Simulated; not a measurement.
# Timings for C3H8Be: PBE, PBE0 and more

C3H8Be has 12 atoms, and is taken here as neutral and with spin multiplicity 3, which need not be its ground state. A run at the PBE0-D4/def2-TZVP level (160 basis functions) finished in 5.5 s, on 4 threads of an Arm Neoverse V2.

Neighbour distances: C–C 1.54 Å, Be–C 1.68 to 1.69 Å, C–H 1.11 to 1.12 Å. Single points, run with an electronic-structure code. Settings: def2-TZVP (160 functions); unrestricted; no search from other starts. Each one ran with 4 threads of an Arm Neoverse V2.

| Method | Energy (hartree) | Wall time | Notes |
| --- | --- | --- | --- |
| PBE-D4 | −133.51459 | 2.4 s | started from an earlier run |
| r²SCAN-D4 | −133.62494 | 7.5 s | started from an earlier run |
| PBE0-D4 | −133.53155 | 5.5 s |  |

No ratio to PBE-D4 is drawn for r²SCAN-D4 or PBE0-D4, because of different settings or a start from an earlier run.

The PBE0-D4 run was launched with `dft run in.yaml --threads 4 --pin off --events-out ev --progress --plain --max-ram 3916MiB`.

Times are wall-clock times, each measured once on a host shared with other jobs, which makes it rough. The times of the program are those of a development build of December 2026. The results hold for the settings shown, and need not be converged.
